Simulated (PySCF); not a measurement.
# C2H7BF2Si: results and run times by method

C2H7BF2Si (SMILES CC[SiH2]B(F)F) has 13 atoms, and is taken here as neutral and with spin multiplicity 1. An NMR calculation at the B3LYP/pcSseg-1 level (144 basis functions) took 12 s in PySCF, on 1 thread of an Arm Neoverse V1. Every run below took under a minute.

Neighbour distances include: Si–C 1.89 Å, B–Si 2.03 Å, B–F 1.32 Å, C–C 1.53 Å. NMR calculations, computed with PySCF 2.14.0 (with in-house routines). Settings: pcSseg-1 (144 functions); density fitting. Hardware for each run: 1 thread of an Arm Neoverse V1.
- OPBE: 18 s; mean C shielding 176.3 ppm, mean H shielding 29.47 ppm, HOMO–LUMO gap 5.51 eV
- PBE: 18 s; mean C shielding 171.2 ppm, mean H shielding 29.42 ppm, HOMO–LUMO gap 5.38 eV
- B3LYP: 12 s; mean C shielding 170.7 ppm, mean H shielding 29.67 ppm, HOMO–LUMO gap 7.22 eV
- CAM-B3LYP: 14 s; mean C shielding 175.4 ppm, mean H shielding 29.63 ppm, HOMO–LUMO gap 10.17 eV
- PBE0: 10 s; mean C shielding 176.9 ppm, mean H shielding 29.53 ppm, HOMO–LUMO gap 7.65 eV

At the same numerical settings on the same kind of machine, PBE0 took about 0.58 times as long as PBE. A ratio under one can come from fewer iterations or a quieter host.

Each time is the wall time of a single run on a host shared with other jobs, which makes it rough. Results belong to these settings; their convergence is not shown here.
